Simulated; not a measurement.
Si2H3SO at 3 levels of theory: results, times and hardware

Si2H3SO (SMILES [SiH2]O[SiH]=S) has 7 atoms, and is taken here as neutral and with spin multiplicity 2. A run at the CCSD(T)/def2-SVP level (83 basis functions) needed 6.6 s, on 2 threads of an Arm Neoverse V1. Every run below took under ten seconds.

Neighbour distances: Si–S 1.94 Å, Si–O 1.64 to 1.69 Å, Si–H 1.48 to 1.50 Å. Single points, run with an electronic-structure code. Settings: unrestricted. Each run used 2 threads of an Arm Neoverse V1.

Method   Basis                       Energy (hartree)  Correlation energy (hartree)  Wall time  Notes
MP2      def2-TZVPP (199 functions)  −1052.75567       −0.61219                      5.4 s      16 frozen orbitals
CCSD(T)  def2-SVP (83 functions)     −1052.22258       −0.52948                      6.6 s      16 frozen orbitals

No ratio is drawn from the two times, since the runs differ in settings.

Another geometry was used too. Neighbour distances: Si–S 1.98 Å, Si–O 1.61 to 1.63 Å, Si–H 1.44 to 1.45 Å. Single point, computed with an electronic-structure code. Settings: def2-SVP (83 functions); unrestricted; no search from other starts. r²SCAN-D4 took 2.7 s on 2 threads of an Arm Neoverse V1. Result: energy −1053.75697 hartree.

The CCSD(T)/def2-SVP run was launched with:
    dft run input.yaml --threads 2 --pin off --max-ram 4350MiB --events-out events.jsonl --progress --plain --runs-dir runs

Each time is the wall time of a single run on a shared host, where other jobs can slow it. The program was a development build of December 2026, and later builds may differ in speed. Unless noted, its times include a search for a lower state from other starts. The results hold for the settings shown, and need not be converged.
